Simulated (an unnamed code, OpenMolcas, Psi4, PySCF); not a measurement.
C3H6O at 19 levels of theory: results, times and hardware

C3H6O (SMILES C1COC1) has 10 atoms, and is taken here as neutral and with spin multiplicity 1. A run at the CCSD(T)/def2-TZVPP level (208 basis functions) took 44 s in the unnamed code, on 4 threads of an Arm Neoverse V2.

Neighbour distances: C–O 1.43 Å, C–C 1.53 Å, C–H 1.09 to 1.10 Å. Single points, run with the unnamed code. Each run used 4 threads of an Arm Neoverse V2.

Method      Basis                       Energy (hartree)  Correlation energy (hartree)  HOMO–LUMO gap (eV)  Dipole (D)  Wall time  Notes
BLYP-D4     def2-TZVPP (208 functions)  −193.11636        –                             6.01                –           1.4 s
revPBE-D4   def2-TZVPP (208 functions)  −193.14428        –                             6.15                –           1.2 s
B97M-V      def2-TZVPP (208 functions)  −193.16034        –                             6.78                –           6.0 s
r²SCAN-D4   def2-TZVPP (208 functions)  −193.06953        –                             7.01                1.85        2.9 s      also forces
HSE06-D4    def2-TZVPP (208 functions)  −192.95151        –                             7.75                –           1.6 s
PBE0-D4     def2-TZVPP (208 functions)  −192.96250        –                             8.53                –           1.4 s
r²SCANh-D4  def2-TZVPP (208 functions)  −193.06086        –                             7.94                –           2.8 s
B2PLYP      def2-TZVPP (208 functions)  −193.01944        –                             –                   –           2.7 s      4 frozen orbitals
MP2         def2-QZVPP (408 functions)  −192.78931        −0.79330                      –                   –           12 s       4 frozen orbitals
RPA@PBE     def2-TZVPP (208 functions)  −193.15441        −1.20815                      –                   –           2.9 s      4 frozen orbitals
CCSD(T)     def2-TZVPP (208 functions)  −192.79219        −0.80513                      –                   –           44 s       4 frozen orbitals

On like hardware and at like settings, B2PLYP/def2-TZVPP took about 2.0 times as long as BLYP-D4/def2-TZVPP, RPA@PBE/def2-TZVPP about 2.1 times and CCSD(T)/def2-TZVPP about 33 times. No ratio to BLYP-D4/def2-TZVPP is drawn for r²SCAN-D4/def2-TZVPP or MP2/def2-QZVPP, since the runs differ in settings.

Another geometry was used too. Neighbour distances: C–O 1.43 Å, C–C 1.53 Å, C–H 1.09 Å. Single points, run with Psi4 1.11. Settings: 6-31G* (68 functions).

Method   Energy (hartree)  Correlation energy (hartree)  HOMO–LUMO gap (eV)  Dipole (D)  Hardware                                             Notes
PBE      −192.85532        –                             6.76                1.82        1 thread, Intel Xeon 6975P-C (Granite Rapids)
r²SCAN   −192.98146        –                             7.48                1.94        1 thread, Intel Xeon 6975P-C (Granite Rapids)        also forces
HF       −191.90754        –                             17.40               2.28        1 thread, Intel Xeon 6975P-C (Granite Rapids)        also forces
ωB97M-V  −193.01238        –                             14.05               1.97        1 thread, Intel Xeon Platinum 8259CL (Cascade Lake)
B2PLYP   −192.88021        –                             –                   –           1 thread, Intel Xeon 6975P-C (Granite Rapids)        4 frozen orbitals; density fitting for correlation
MP2      −192.46410        −0.55656                      –                   –           1 thread, Intel Xeon 6975P-C (Granite Rapids)        4 frozen orbitals
MP3      −192.49316        −0.58562                      –                   –           1 thread, Intel Xeon 6975P-C (Granite Rapids)        4 frozen orbitals
CCSD     −192.50259        −0.59505                      –                   –           1 thread, Intel Xeon 6975P-C (Granite Rapids)        4 frozen orbitals

MP2 gives 94 % of the correlation energy of CCSD.

Another geometry was used too. Neighbour distances: C–O 1.42 Å, C–C 1.53 Å, C–H 1.10 to 1.11 Å. NMR calculations, computed with PySCF 2.14.0 (with in-house routines). Settings: pcSseg-2 (228 functions); density fitting. Each one ran with 1 thread of an Intel Xeon Platinum 8488C (Sapphire Rapids).

Method  Mean C shielding (ppm)  Mean H shielding (ppm)  HOMO–LUMO gap (eV)
PBE     119.2                   27.03                   5.57
PBE0    126.3                   27.26                   7.83

Neighbour distances: C–O 1.43 Å, C–C 1.53 Å, C–H 1.09 Å. Single points, run with OpenMolcas 26.06. Settings: 6-31G* (68 functions). Each one ran with 1 thread of an Arm Neoverse V1.

Method   Energy (hartree)  Correlation energy (hartree)  HOMO–LUMO gap (eV)  Dipole (D)  Notes
PBE      −192.85532        –                             6.76                1.82        also forces
r²SCAN   −192.98144        –                             7.48                1.94        also forces
HF       −191.90754        –                             17.40               2.28        also forces
B3LYP    −193.10138        –                             9.02                1.94        also forces
B2PLYP   −192.88027        –                             –                   –           4 frozen orbitals
MP2      −192.46410        −0.55656                      –                   –           4 frozen orbitals
CCSD(T)  −192.51928        −0.61174                      –                   –           4 frozen orbitals

MP2 gives 91 % of the correlation energy of CCSD(T).

The CCSD(T)/def2-TZVPP run was launched with:
    dft run in.yaml --threads 4 --pin off --events-out ev --progress --plain --max-ram 10444MiB

Each time is the wall time of a single run on a shared host, where other jobs can slow it. The unnamed code was a development build of December 2026, and later builds may differ in speed. Unless noted, its times include a search for a lower state from other starts. Results belong to these settings; their convergence is not shown here.
